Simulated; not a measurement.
C6H4BF: results and run times by method

C6H4BF (SMILES C#CC1=CC=CB1F) has 12 atoms, and is taken here as neutral and with spin multiplicity 1. A run at the CCSD(T)/def2-SVP level (132 basis functions) finished in 69 s, on 2 threads of an Intel Xeon at 2.5 GHz (Skylake/Cascade Lake). Every run below took under five minutes.

Neighbour distances: B–F 1.31 Å, C–C 1.22 to 1.49 Å, B–C 1.57 to 1.60 Å, C–H 1.07 to 1.09 Å. Single points, run with an electronic-structure code. Hardware for each run: 2 threads of an Intel Xeon at 2.5 GHz (Skylake/Cascade Lake).

Method   Basis                       Energy (hartree)  Correlation energy (hartree)  Wall time  Notes
MP2      def2-TZVPP (304 functions)  −355.00331        −1.24819                      40 s       8 frozen orbitals
CCSD(T)  def2-SVP (132 functions)    −354.45107        −1.10034                      69 s       8 frozen orbitals

No ratio is drawn from the two times, since the runs differ in settings.

Another geometry was used too. Neighbour distances: B–F 1.31 Å, C–C 1.20 to 1.47 Å, B–C 1.57 to 1.60 Å, C–H 1.05 to 1.08 Å. Single point, run with an electronic-structure code. Settings: def2-SVP (132 functions); no search from other starts. r²SCAN-D4 took 5.1 s on 2 threads of an Intel Xeon at 2.5 GHz (Skylake/Cascade Lake). Result: energy −355.22035 hartree, HOMO–LUMO gap 1.89 eV.

The CCSD(T)/def2-SVP run was launched with:
    dft run input.yaml --threads 2 --pin off --max-ram 5220MiB --events-out events.jsonl --progress --plain --runs-dir runs

Times are wall-clock times, each measured once on a host shared with other jobs, which makes it rough. The program was a development build of December 2026, and later builds may differ in speed. Unless noted, its times include a search for a lower state from other starts. Results belong to these settings; their convergence is not shown here.
